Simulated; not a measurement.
# The cost of calculations on CH6AgSi

CH6AgSi (SMILES C[SiH3].[Ag+]) has 9 atoms, and is taken here with a charge of +1 and with spin multiplicity 1. A run at the CCSD(T)/def2-TZVPPD level (243 basis functions) needed 2.3 min, on 4 threads of an AMD EPYC 7R43 (Zen 3). Every run below took under five minutes.

Neighbour distances: Si–C 1.94 Å, Si–H 1.48 Å, C–H 1.10 Å. No bond of normal length joins Ag and CH6Si, which come within 4.58 Å. Single points, computed with an electronic-structure code. Settings: def2-TZVPPD (243 functions); core potential. Hardware for each run: 4 threads of an AMD EPYC 7R43 (Zen 3).

| Method | Energy (hartree) | Correlation energy (hartree) | HOMO–LUMO gap (eV) | Wall time | Notes |
| --- | --- | --- | --- | --- | --- |
| PBE-D4 | −477.70481 | – | – | 3.6 s |  |
| r²SCAN-D4 | −477.89999 | – | – | 5.5 s |  |
| B3LYP-D4 | −478.00226 | – | – | 2.4 s |  |
| PBE0-D4 | −477.73500 | – | 1.46 | 2.1 s |  |
| ωB97M-V | −477.79316 | – | – | 6.0 s |  |
| CCSD(T) | −477.17481 | −0.97681 | – | 2.3 min | 6 frozen orbitals |

At the same numerical settings on the same kind of machine, r²SCAN-D4 took about 1.5 times as long as PBE-D4, ωB97M-V about 1.7 times and CCSD(T) about 39 times.

The CCSD(T) run was launched with `dft run in.yaml --threads 4 --pin off --events-out ev --progress --plain --max-ram 9574MiB`.

Times are wall-clock times, each measured once on a shared host, where other jobs can slow it. The program was a development build of December 2026, and later builds may differ in speed. Unless noted, its times include a search for a lower state from other starts. The results hold for the settings shown, and need not be converged.
